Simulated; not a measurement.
# How long does CCSD(T) take for CH5AlN?

CH5AlN (SMILES [NH2+]=[CH][AlH2]) has 8 atoms, and is taken here with a charge of +1 and with spin multiplicity 1. A run at the CCSD(T)/def2-TZVPP level (174 basis functions) took 23 s, on 2 threads of an Arm Neoverse V1. Every run below took under a minute.

Neighbour distances include: Al–C 2.07 Å, C–N 1.28 Å, Al–H 1.56 to 1.57 Å, N–H 1.02 Å. Single points, run with an electronic-structure code. Settings: def2-TZVPP (174 functions). Each run used 2 threads of an Arm Neoverse V1.

| Method | Energy (hartree) | Correlation energy (hartree) | HOMO–LUMO gap (eV) | Wall time | Notes |
| --- | --- | --- | --- | --- | --- |
| PBE-D4 | −337.78554 | – | – | 1.9 s |  |
| r²SCAN-D4 | −337.95926 | – | – | 4.1 s |  |
| B3LYP-D4 | −338.08330 | – | – | 2.5 s |  |
| PBE0-D4 | −337.81797 | – | 5.49 | 2.3 s |  |
| ωB97M-V | −337.98335 | – | – | 7.5 s |  |
| CCSD(T) | −337.41688 | −0.48051 | – | 23 s | 7 frozen orbitals |

At the same numerical settings on the same kind of machine, r²SCAN-D4 took about 2.2 times as long as PBE-D4, ωB97M-V about 4.0 times and CCSD(T) about 12 times.

The CCSD(T) run was launched with `dft run in.yaml --threads 2 --pin off --events-out ev --progress --plain --max-ram 4352MiB`.

Times are wall-clock times, each measured once on a shared host, where other jobs can slow it. The times of the program are those of a development build of December 2026. Unless noted, its times include a search for a lower state from other starts. The results hold for the settings shown, and need not be converged.
